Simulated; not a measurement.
# The cost of calculations on MgC64

The system is a supercell of composition MgC64 with a charge of +2 per cell. A run at the HSE06 level (65 atoms, 1×1×1 shifted k mesh) finished in 12 s, on one NVIDIA H100 GPU and 2 threads of an AMD EPYC 7R13 (Zen 3).

Cell: 65 atoms, edges of 7.108 Å, angles of 90°, 5.52 Å³ per atom. Single points with forces, populations and analysis of states, computed with an electronic-structure code. Settings: a 1×1×1 shifted k mesh; no spin polarisation; symmetry off. Hardware for each run: one NVIDIA H100 GPU and 2 threads of an AMD EPYC 7R13 (Zen 3).
- LDA (plane waves to 420 eV with PAW): 2.2 s; gap 4.75 eV, largest force 0.091 eV/Å
- PBE (plane waves to 420 eV with PAW): 3.1 s; gap 4.81 eV, largest force 0.047 eV/Å
- r²SCAN (plane waves to 500 eV with PAW): 4.2 s; gap 5.13 eV, largest force 0.165 eV/Å
- HSE06 (plane waves to 420 eV with PAW): 12 s; largest force 0.319 eV/Å
- PBE0 (plane waves to 420 eV with PAW): 11 s; largest force 0.348 eV/Å

No ratio to PBE is drawn for r²SCAN, HSE06 or PBE0, because of different settings or a GPU on a shared host. At one k point in this cell, the results of HSE06 and PBE0 may be off.

The HSE06 run was launched with `dft run in.yaml --threads 2 --pin off --max-ram 20900MiB --runs-dir r --events-out ev --progress --plain --backend cuda --devices 0, --max-vram 18GiB`.

Each time is the wall time of a single run on a shared host, where other jobs can slow it. Other jobs may have used the GPU too. The program was a development build of December 2026, and later builds may differ in speed. Gaps lie between the cell's highest filled and lowest empty level on the k mesh. The 1×1×1 mesh is coarse, and a denser one would cost more. The results hold for the settings shown, and need not be converged.
